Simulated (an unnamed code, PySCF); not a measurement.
# How long does B3LYP take for C2H5F?

C2H5F (SMILES CCF) has 8 atoms, and is taken here as neutral and with spin multiplicity 3, which need not be its ground state. A run at the B3LYP-D4/def2-TZVP level (123 basis functions) needed 12 s in the unnamed code, on 4 threads of an Intel Xeon at 2.5 GHz (Skylake/Cascade Lake).

Neighbour distances: C–F 1.40 Å, C–C 1.51 Å, C–H 1.09 Å. Single point with forces, run with the unnamed code. Settings: def2-TZVP (123 functions); unrestricted. B3LYP-D4 took 12 s on 4 threads of an Intel Xeon at 2.5 GHz (Skylake/Cascade Lake). Result: energy −178.81454 hartree, dipole 1.39 D.

Another geometry was used too. Neighbour distances: C–F 1.39 Å, C–C 1.50 Å, C–H 1.09 Å. Single point, run with PySCF 2.14.0. Settings: cc-pVDZ (67 functions); unrestricted; PBE. Result: energy −178.51921 hartree, dipole 1.38 D.

The B3LYP-D4/def2-TZVP run was launched with `dft run input.yaml --threads 4 --pin off --max-ram 11264MiB --backend cpu --events-out ev --progress --plain --runs-dir out`.

Times are wall-clock times, each measured once on a shared host, where other jobs can slow it. The unnamed code was a development build of December 2026, and later builds may differ in speed. Unless noted, its times include a search for a lower state from other starts. Results belong to these settings; their convergence is not shown here.
